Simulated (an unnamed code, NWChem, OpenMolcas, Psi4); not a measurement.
# What CCSD(T) cost for CH2BN

CH2BN (SMILES BC#N) has 5 atoms, and is taken here as neutral and with spin multiplicity 1. A run at the CCSD(T)/def2-TZVP level (105 basis functions) needed 18 s in the unnamed code, on 1 thread of an Arm Neoverse V2.

Neighbour distances: C–N 1.15 Å, B–C 1.52 Å, B–H 1.19 Å. Single points, computed with the unnamed code.

| Method | Basis | Energy (hartree) | Correlation energy (hartree) | HOMO–LUMO gap (eV) | Wall time | Hardware | Notes |
| --- | --- | --- | --- | --- | --- | --- | --- |
| BLYP | def2-TZVP (105 functions) | −118.88073 | – | 4.08 | 4.2 s | 1 thread, Arm Neoverse V2 |  |
| SVWN5 | def2-TZVP (105 functions) | −117.80815 | – | 3.86 | 3.0 s | 1 thread, Arm Neoverse V2 |  |
| r²SCAN | def2-TZVP (105 functions) | −118.83649 | – | 4.62 | 7.5 s | 1 thread, Arm Neoverse V2 |  |
| HF | def2-TZVP (105 functions) | −118.18705 | – | 13.25 | 2.2 s | 1 thread, Arm Neoverse V2 |  |
| B3LYP | def2-TZVP (105 functions) | −118.92274 | – | 5.95 | 4.5 s | 1 thread, Arm Neoverse V2 |  |
| HSE06 | def2-TZVP (105 functions) | −118.75113 | – | 5.61 | 4.8 s | 1 thread, Arm Neoverse V2 |  |
| ωB97M-V | def2-TZVP (105 functions) | −118.86819 | – | 10.78 | 26 s | 1 thread, Arm Neoverse V2 |  |
| PBE-QIDH | def2-TZVP (105 functions) | −118.73782 | – | – | 6.0 s | 1 thread, Arm Neoverse V2 | 3 frozen orbitals |
| MP2 | def2-TZVP (105 functions) | −118.61343 | −0.42637 | – | 2.6 s | 1 thread, Arm Neoverse V2 | 3 frozen orbitals |
| RPA@PBE | def2-TZVP (105 functions) | −118.85659 | −0.69707 | – | 7.8 s | 1 thread, Arm Neoverse V2 | 3 frozen orbitals |
| CCSD(T) | def2-TZVP (105 functions) | −118.65152 | −0.46447 | – | 18 s | 1 thread, Arm Neoverse V2 | 3 frozen orbitals |
| CCSDT | STO-3G (17 functions) | −116.84165 | −0.19968 | – | 0.49 s | 1 thread, Arm Neoverse V1 | 3 frozen orbitals |
| CCSDT(Q) | STO-3G (17 functions) | −116.84353 | −0.20156 | – | 0.53 s | 1 thread, Arm Neoverse V1 | 3 frozen orbitals |
| CCSDTQ | STO-3G (17 functions) | −116.84361 | −0.20164 | – | 8.4 s | 1 thread, Arm Neoverse V1 | 3 frozen orbitals |
| full CI | STO-3G (17 functions) | −116.84366 | – | – | 75 s | 1 thread, Arm Neoverse V1 | 3 frozen orbitals |

On like hardware and at like settings, PBE-QIDH/def2-TZVP took about 1.4 times as long as BLYP/def2-TZVP, MP2/def2-TZVP about 0.62 times and RPA@PBE/def2-TZVP about 1.9 times. A ratio under one can come from fewer iterations or a quieter host. No ratio to BLYP/def2-TZVP is drawn for some of the others, since the runs differ in hardware or settings. MP2/def2-TZVP gives 92 % of the correlation energy of CCSD(T)/def2-TZVP.

The geometry is the same as above. Single points, run with OpenMolcas 26.06. Settings: def2-TZVP (105 functions). Each run used 1 thread of an AMD EPYC 7R43 (Zen 3).

| Method | Energy (hartree) | Correlation energy (hartree) | HOMO–LUMO gap (eV) | Dipole (D) | Notes |
| --- | --- | --- | --- | --- | --- |
| PBE | −118.75077 | – | 4.04 | 2.56 | also forces |
| r²SCAN | −118.83649 | – | 4.62 | 2.69 | also forces |
| HF | −118.18705 | – | 13.25 | 3.07 | also forces |
| PBE0 | −118.75794 | – | 6.40 | 2.73 | also forces |
| B2PLYP | −118.81616 | – | – | – | 3 frozen orbitals |
| MP2 | −118.61343 | −0.42637 | – | – | 3 frozen orbitals |
| CCSD(T) | −118.65152 | −0.46447 | – | – | 3 frozen orbitals; Cholesky decomposition |

The geometry is the same as above. Single points, computed with Psi4 1.11.

| Method | Basis | Energy (hartree) | HOMO–LUMO gap (eV) | Dipole (D) | Hardware | Notes |
| --- | --- | --- | --- | --- | --- | --- |
| BLYP | def2-TZVP (105 functions) | −118.88073 | 4.08 | 2.57 | 1 thread, Intel Xeon Platinum 8275CL (Skylake/Cascade Lake) | also forces |
| r²SCAN | def2-TZVP (105 functions) | −118.83649 | 4.62 | 2.69 | 1 thread, Intel Xeon Platinum 8275CL (Skylake/Cascade Lake) | also forces |
| B3LYP | 6-31G** (52 functions) | −118.87443 | 5.99 | 2.53 | 1 thread, AMD EPYC 7R43 (Zen 3) |  |

No ratio to BLYP/def2-TZVP is drawn for r²SCAN/def2-TZVP or B3LYP/6-31G**, since the runs differ in hardware or settings.

The geometry is the same as above. Single points, computed with NWChem 7.3.0.

| Method | Basis | Energy (hartree) | Correlation energy (hartree) | HOMO–LUMO gap (eV) | Dipole (D) | Hardware | Notes |
| --- | --- | --- | --- | --- | --- | --- | --- |
| PBE | def2-TZVP (105 functions) | −118.75077 | – | 4.04 | 2.56 | 1 thread, Intel Xeon at 2.3 GHz | also forces |
| r²SCAN | 6-31G* | −118.78792 | – | – | – | 1 thread, Intel Xeon Platinum 8259CL (Cascade Lake) |  |
| HF | def2-TZVP (105 functions) | −118.18705 | – | – | 3.07 | 1 thread, Intel Xeon at 2.3 GHz | also forces |
| PBE0 | def2-TZVP (105 functions) | −118.75794 | – | – | – | 1 thread, Intel Xeon at 2.3 GHz | also forces |
| MP2 | def2-TZVP (105 functions) | −118.61343 | −0.42637 | – | – | 1 thread, Intel Xeon at 2.3 GHz | 3 frozen orbitals; also forces |
| CCSD(T) | def2-TZVP (105 functions) | −118.65152 | −0.46447 | – | – | 1 thread, Intel Xeon at 2.3 GHz | 3 frozen orbitals |

At the same numerical settings on the same kind of machine, PBE0/def2-TZVP took about as long as PBE/def2-TZVP. No ratio to PBE/def2-TZVP is drawn for r²SCAN/6-31G*, MP2/def2-TZVP or CCSD(T)/def2-TZVP, since the runs differ in hardware or settings. MP2/def2-TZVP gives 92 % of the correlation energy of CCSD(T)/def2-TZVP.

The CCSD(T)/def2-TZVP (unnamed code) run was launched with `dft run job.yaml --threads 1 --pin off --max-ram 3480MiB --events-out events.jsonl --progress --plain --runs-dir runs`.

Each time is the wall time of a single run on a host shared with other jobs, which makes it rough. The times of the unnamed code are those of a development build of December 2026. Unless noted, its times include a search for a lower state from other starts. Results belong to these settings; their convergence is not shown here.
